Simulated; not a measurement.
Timings for Hf2ZrGe3: PBE and r²SCAN

The system is a crystal of composition Hf2ZrGe3. A run at the r²SCAN level (12 atoms, 4×4×8 k mesh) finished in 64 s, on 1 thread of an Intel Xeon 6975P-C (Granite Rapids). Every run below took under five minutes.

Cell: 12 atoms, space group Cmcm, edges of 7.611, 7.611 and 3.888 Å, angles of 90°, 90° and 83.4°, 18.64 Å³ per atom. Single points with forces and stress, computed with an electronic-structure code. Settings: a 4×4×8 k mesh; no spin polarisation. Each run used 1 thread of an Intel Xeon 6975P-C (Granite Rapids).

Method  Basis        Gap (eV)  Pressure (GPa)  Largest force (eV/Å)  Wall time  Notes
PBE     PAW, 420 eV  none      0.0             0.001                 2.5 min    also bands on a path, DOS and populations
r²SCAN  PAW, 500 eV  none      −2.1            0.060                 64 s

No cost ratio is given, since the runs differ in settings.

The r²SCAN run was launched with:
    dft run input.yaml --threads 1 --pin off --max-ram 2560MiB --backend cpu --events-out ev --progress --plain --runs-dir out

Each time is the wall time of a single run on a host shared with other jobs, which makes it rough. The times of the program are those of a development build of December 2026. The results hold for the settings shown, and need not be converged.
